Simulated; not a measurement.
# CH2AlKSi at 2 levels of theory: results, times and hardware

CH2AlKSi (SMILES [K][AlH-]1[CH]=[Si+]1) has 6 atoms, and is taken here as neutral and with spin multiplicity 1. A run at the r²SCAN-D4/def2-SVP level (84 basis functions) took 0.98 s, on 2 threads of an Intel Xeon Platinum 8581C (Emerald Rapids). Every run below took under ten seconds.

Neighbour distances include: K–Al 3.02 Å, Al–Si 2.69 Å, Si–C 1.76 Å, Al–C 1.97 Å. Single points, run with an electronic-structure code. Each run used 2 threads of an Intel Xeon Platinum 8581C (Emerald Rapids).
- r²SCAN-D4 (def2-SVP, 84 functions; no search from other starts): 0.98 s; energy −1170.69146 hartree
- HF (STO-3G, 38 functions): 0.12 s; energy −1156.11570 hartree

No ratio is drawn from the two times, since the runs differ in settings.

The r²SCAN-D4/def2-SVP run was launched with `dft run input.yaml --threads 2 --pin off --max-ram 4350MiB --events-out events.jsonl --progress --plain --runs-dir runs`.

Each time is the wall time of a single run on a shared host, where other jobs can slow it. The program was a development build of December 2026, and later builds may differ in speed. Unless noted, its times include a search for a lower state from other starts. Results belong to these settings; their convergence is not shown here.
